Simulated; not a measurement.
# How long does CCSD(T) take for C2H6FNSi?

C2H6FNSi (SMILES FCC=N[SiH3]) has 11 atoms, and is taken here as neutral and with spin multiplicity 1. A run at the CCSD(T)/def2-TZVPP level (250 basis functions) finished in 1.9 min, on 4 threads of an Arm Neoverse V2. Every run below took under five minutes.

Neighbour distances include: Si–N 1.75 Å, C–F 1.37 Å, C–N 1.25 Å, C–C 1.50 Å. Single points, run with an electronic-structure code. Hardware for each run: 4 threads of an Arm Neoverse V2.

| Method | Basis | Energy (hartree) | Correlation energy (hartree) | HOMO–LUMO gap (eV) | Dipole (D) | Wall time | Notes |
| --- | --- | --- | --- | --- | --- | --- | --- |
| PBE-D4 | def2-TZVPP (250 functions) | −523.58015 | – | 3.62 | 2.63 | 2.0 s | also forces |
| r²SCAN-D4 | def2-TZVPP (250 functions) | −523.84720 | – | 4.09 | 2.74 | 3.8 s | also forces |
| PBE0-D4 | def2-TZVPP (250 functions) | −523.61901 | – | 6.07 | – | 2.1 s |  |
| ωB97M-V | def2-TZVPP (250 functions) | −523.88592 | – | 10.56 | 2.77 | 8.5 s | also forces |
| ωB97X-V | def2-TZVPP (250 functions) | −523.87442 | – | 10.77 | – | 6.0 s |  |
| B2PLYP | def2-TZVPP (250 functions) | −523.70489 | – | – | – | 4.2 s | 9 frozen orbitals |
| MP2 | def2-QZVPP (478 functions) | −523.12928 | −0.96732 | – | – | 16 s | 9 frozen orbitals |
| CCSD(T) | def2-TZVPP (250 functions) | −523.11774 | −0.97543 | – | – | 1.9 min | 9 frozen orbitals |

With matching settings and hardware, r²SCAN-D4/def2-TZVPP took about 1.9 times as long as PBE-D4/def2-TZVPP, and ωB97M-V/def2-TZVPP about 4.3 times. No ratio to PBE-D4/def2-TZVPP is drawn for the other higher levels, since the runs differ in settings.

The CCSD(T)/def2-TZVPP run was launched with `dft run in.yaml --threads 4 --pin off --events-out ev --progress --plain --max-ram 10444MiB`.

Each time is the wall time of a single run on a host shared with other jobs, which makes it rough. The program was a development build of December 2026, and later builds may differ in speed. Unless noted, its times include a search for a lower state from other starts. Results belong to these settings; their convergence is not shown here.
